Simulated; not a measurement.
# The cost of calculations on Cs6Ca8Cu2F24

The system is a supercell of composition Cs6Ca8Cu2F24. A run at the HSE06 level (40 atoms, 1×1×1 shifted k mesh) finished in 14 s, on one NVIDIA GB300 GPU and 8 threads of an Arm Neoverse V2.

Cell: 40 atoms, edges of 8.989 Å, angles of 90°, 18.16 Å³ per atom. Single point with forces, populations and analysis of states, run with an electronic-structure code. Settings: plane waves to 420 eV with PAW; a 1×1×1 shifted k mesh; no spin polarisation; symmetry off. HSE06 took 14 s on one NVIDIA GB300 GPU and 8 threads of an Arm Neoverse V2. Result: gap 5.00 eV, largest force 0.322 eV/Å.

Starting cell: 40 atoms, edges of 8.989 Å, angles of 90°, 18.16 Å³ per atom. Its atoms' positions may differ from those above. Relaxation of the atoms, run with an electronic-structure code. Further output: populations. Settings: plane waves to 420 eV with PAW; a 1×1×1 shifted k mesh; no spin polarisation; symmetry off. PBEsol took 19 s on one NVIDIA GB300 GPU and 8 threads of an Arm Neoverse V2. Result: gap 1.38 eV.

The HSE06 run was launched with `dft run in.yaml --threads 8 --pin off --max-ram 118750MiB --runs-dir r --events-out ev --progress --plain --backend cuda --devices 0,`.

Times are wall-clock times, each measured once on a host shared with other jobs, which makes it rough. Other jobs may have used the GPU too. The times of the program are those of a development build of December 2026. Gaps lie between the cell's highest filled and lowest empty level on the k mesh. The 1×1×1 mesh is coarse, and a denser one would cost more. The results hold for the settings shown, and need not be converged.
